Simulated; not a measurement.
# The cost of calculations on C18H12

C18H12 (SMILES c1ccc2cc3cc4ccccc4cc3cc2c1) has 30 atoms, and is taken here as neutral and with spin multiplicity 1. A run at the RPA@PBE/def2-SVP level (312 basis functions) took 12 s, on 8 threads of an Intel Xeon Platinum 8259CL (Cascade Lake), building on an earlier run. Every run below took under a minute.

Neighbour distances: C–C 1.38 to 1.46 Å, C–H 1.10 Å. Single points, computed with an electronic-structure code. Settings: no search from other starts. Hardware for each run: 8 threads of an Intel Xeon Platinum 8259CL (Cascade Lake).

| Method | Basis | Energy (hartree) | Correlation energy (hartree) | HOMO–LUMO gap (eV) | Wall time | Notes |
| --- | --- | --- | --- | --- | --- | --- |
| PBE-D4 | def2-SVP (312 functions) | −691.83877 | – | 1.62 | 4.7 s | started from an earlier run |
| r²SCAN-D4 | def2-TZVP (630 functions) | −693.01834 | – | 1.72 | 18 s | density fitting; started from an earlier run; also forces |
| HF | 6-31G (186 functions) | −688.38445 | – | 7.19 | 3.7 s |  |
| B3LYP-D4 | 6-31G (186 functions) | −693.07800 | – | 2.74 | 4.4 s |  |
| PBE0-D4 | def2-SVP (312 functions) | −691.89540 | – | 2.96 | 9.0 s | started from an earlier run |
| MP2 | def2-SVP (312 functions) | −690.44966 | −2.32881 | – | 23 s | 18 frozen orbitals; started from an earlier run |
| RPA@PBE | def2-SVP (312 functions) | −691.58459 | −3.58584 | – | 12 s | 18 frozen orbitals; started from an earlier run |

At the same numerical settings on the same kind of machine, B3LYP-D4/6-31G took about 1.2 times as long as HF/6-31G. No ratio to HF/6-31G is drawn for PBE0-D4/def2-SVP, MP2/def2-SVP or RPA@PBE/def2-SVP, since the runs differ in settings.

The RPA@PBE/def2-SVP run was launched with `dft run in.yaml --threads 8 --pin off --events-out ev --progress --plain --max-ram 19148MiB`.

Each time is the wall time of a single run on a shared host, where other jobs can slow it. The program was a development build of December 2026, and later builds may differ in speed. Results belong to these settings; their convergence is not shown here.
